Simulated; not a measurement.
# Ca2MgLa2Ti3O12 at 2 levels of theory: results, times and hardware

The system is a periodic cell of composition Ca2MgLa2Ti3O12. A run at the r²SCAN level (20 atoms, 4×4×3 k mesh) needed 3.0 min, on 1 thread of an Intel Xeon Platinum 8259CL (Cascade Lake).

Cell: 20 atoms, space group P1, edges of 5.526, 5.565 and 7.829 Å, angles of 89.9°, 90° and 89.9°, 12.04 Å³ per atom. Single points with forces, stress, populations and field gradients, run with an electronic-structure code. Settings: a 4×4×3 k mesh; no spin polarisation. Hardware for each run: 1 thread of an Intel Xeon Platinum 8259CL (Cascade Lake).
- PBE (plane waves to 420 eV with PAW): 78 s; gap 2.14 eV, pressure −1.0 GPa, largest force 0.181 eV/Å
- r²SCAN (plane waves to 500 eV with PAW): 3.0 min; gap 2.48 eV, pressure −4.6 GPa, largest force 0.303 eV/Å

No cost ratio is given, since the runs differ in settings.

The r²SCAN run was launched with `dft run input.yaml --threads 1 --pin off --max-ram 2560MiB --backend cpu --events-out ev --progress --plain --runs-dir out`.

Each time is the wall time of a single run on a shared host, where other jobs can slow it. The times of the program are those of a development build of December 2026. Gaps are read on the k mesh, which can miss the band edges. The results hold for the settings shown, and need not be converged.
